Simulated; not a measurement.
# How long does CCSD(T) take for C4H8O4?

C4H8O4 (SMILES COC(=O)OCCO) has 16 atoms, and is taken here as neutral and with spin multiplicity 1. A run at the CCSD(T)/def2-SVP level (152 basis functions) took 59 s, on 4 threads of an Arm Neoverse V1. Every run below took under a minute.

Neighbour distances: C–O 1.21 to 1.44 Å, C–C 1.53 Å, O–H 0.97 Å, C–H 1.10 to 1.11 Å. Single points, computed with an electronic-structure code. Each one ran with 4 threads of an Arm Neoverse V1.
- MP2 (def2-TZVPP, 360 functions; 8 frozen orbitals): 11 s; energy −457.38298 hartree, correlation energy −1.60200 hartree
- CCSD(T) (def2-SVP, 152 functions; 8 frozen orbitals): 59 s; energy −456.60895 hartree, correlation energy −1.36742 hartree

No cost ratio is given, since the runs differ in settings.

Another geometry was used too. Neighbour distances: C–O 1.20 to 1.43 Å, C–C 1.54 Å, O–H 0.97 Å, C–H 1.09 to 1.10 Å. Single point, computed with an electronic-structure code. Settings: def2-SVP (152 functions); no search from other starts. r²SCAN-D4 took 2.1 s on 4 threads of an Arm Neoverse V1. Result: energy −457.55865 hartree.

The CCSD(T)/def2-SVP run was launched with `dft run input.yaml --threads 4 --pin off --max-ram 7830MiB --events-out events.jsonl --progress --plain --runs-dir runs`.

Times are wall-clock times, each measured once on a shared host, where other jobs can slow it. The times of the program are those of a development build of December 2026. Unless noted, its times include a search for a lower state from other starts. Results belong to these settings; their convergence is not shown here.
